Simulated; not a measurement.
# Timings for InBGeH3Cl: HF and r²SCAN

InBGeH3Cl has 7 atoms, and is taken here as neutral and with spin multiplicity 1. A run at the r²SCAN-D4/def2-SVP level (105 basis functions) finished in 2.4 s, on 2 threads of an Arm Neoverse V1.

Neighbour distances include: In–Ge 2.84 Å, In–Cl 2.68 Å, B–Ge 1.91 Å, B–Cl 1.85 Å. No bond of normal length joins InBGeHCl, H and H, which come within 0.82 Å. Single points, computed with an electronic-structure code. Each run used 2 threads of an Arm Neoverse V1.
- r²SCAN-D4 (def2-SVP, 105 functions; no search from other starts; core potential): 2.4 s; energy −2753.55632 hartree
- HF (STO-3G, 62 functions): 0.80 s; energy −8215.22029 hartree

No cost ratio is given, since the runs differ in settings.

The r²SCAN-D4/def2-SVP run was launched with `dft run input.yaml --threads 2 --pin off --max-ram 4350MiB --events-out events.jsonl --progress --plain --runs-dir runs`.

Each time is the wall time of a single run on a shared host, where other jobs can slow it. The times of the program are those of a development build of December 2026. Unless noted, its times include a search for a lower state from other starts. The results hold for the settings shown, and need not be converged.
